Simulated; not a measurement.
# The cost of calculations on HfOF

HfOF has 3 atoms, and is taken here as neutral and with spin multiplicity 4, which need not be its ground state. A run at the CCSDT(Q)/def2-SVP level (60 basis functions) took 40 s, on one NVIDIA H100 GPU and 2 threads of an AMD EPYC 7R13 (Zen 3). Every run below took under five minutes.

Neighbour distances: Hf–F 1.91 Å, Hf–O 2.00 Å. Single points, run with an electronic-structure code. Settings: def2-SVP (60 functions); unrestricted; core potential.

| Method | Energy (hartree) | Correlation energy (hartree) | Wall time | Hardware | Notes |
| --- | --- | --- | --- | --- | --- |
| PBE | −222.74450 | – | 17 s | 1 thread, AMD EPYC 7R13 (Zen 3) |  |
| r²SCAN | −222.84249 | – | 43 s | 1 thread, AMD EPYC 7R13 (Zen 3) |  |
| HF | −221.64658 | – | 3.7 s | 1 thread, AMD EPYC 7R13 (Zen 3) |  |
| B3LYP | −222.91161 | – | 28 s | 1 thread, AMD EPYC 7R13 (Zen 3) |  |
| PBE0 | −222.70639 | – | 17 s | 1 thread, AMD EPYC 7R13 (Zen 3) |  |
| ωB97M-V | −222.76261 | – | 1.7 min | 1 thread, AMD EPYC 7R13 (Zen 3) |  |
| B2PLYP | −222.58647 | – | 26 s | 1 thread, AMD EPYC 7R13 (Zen 3) | 6 frozen orbitals |
| RPA@PBE | −222.22126 | −0.62921 | 31 s | 1 thread, AMD EPYC 7R13 (Zen 3) | 6 frozen orbitals |
| CCSD(T) | −222.05162 | −0.40504 | 70 s | 1 thread, AMD EPYC 7R13 (Zen 3) | 6 frozen orbitals |
| CCSDT(Q) | −222.05350 | −0.40692 | 40 s | 1 × NVIDIA H100 + 2 threads, AMD EPYC 7R13 (Zen 3) | 6 frozen orbitals |

No ratio to PBE is drawn for the higher levels, because of different hardware or searches for a lower state. CCSDT(Q) lies 1.88 millihartree below CCSD(T).

The CCSDT(Q) run was launched with `dft run in.yaml --threads 2 --pin off --events-out ev --progress --plain --max-ram 24576MiB --backend cuda --devices 0, --max-vram 18GiB`.

Each time is the wall time of a single run on a shared host, where other jobs can slow it. Other jobs may have used the GPU too. The times of the program are those of a development build of December 2026. Unless noted, its times include a search for a lower state from other starts. The results hold for the settings shown, and need not be converged.
